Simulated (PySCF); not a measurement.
# Timings for C2H4O: BLYP and PBE0

C2H4O (SMILES [CH]OC) has 7 atoms, and is taken here as neutral and with spin multiplicity 1. An NMR calculation at the PBE0/pcSseg-1 level (71 basis functions) took 4.2 s in PySCF, on 1 thread of an Intel Xeon Platinum 8259CL (Cascade Lake).

Neighbour distances: C–O 1.29 to 1.43 Å, C–H 1.10 to 1.14 Å. NMR calculations with field gradients and a triplet excitation, computed with PySCF 2.14.0 (with in-house routines). Settings: density fitting. Each one ran with 1 thread of an Intel Xeon Platinum 8259CL (Cascade Lake).
- BLYP (pcSseg-0, 35 functions; continuum solvent, chloroform): 2.8 s; mean C shielding −122.3 ppm, mean H shielding 24.04 ppm, HOMO–LUMO gap 2.24 eV
- PBE0 (pcSseg-1, 71 functions): 4.2 s; mean C shielding −118.5 ppm, mean H shielding 23.60 ppm, HOMO–LUMO gap 4.98 eV

No ratio is drawn from the two times, since the runs differ in settings.

Each time is the wall time of a single run on a shared host, where other jobs can slow it. The results hold for the settings shown, and need not be converged.
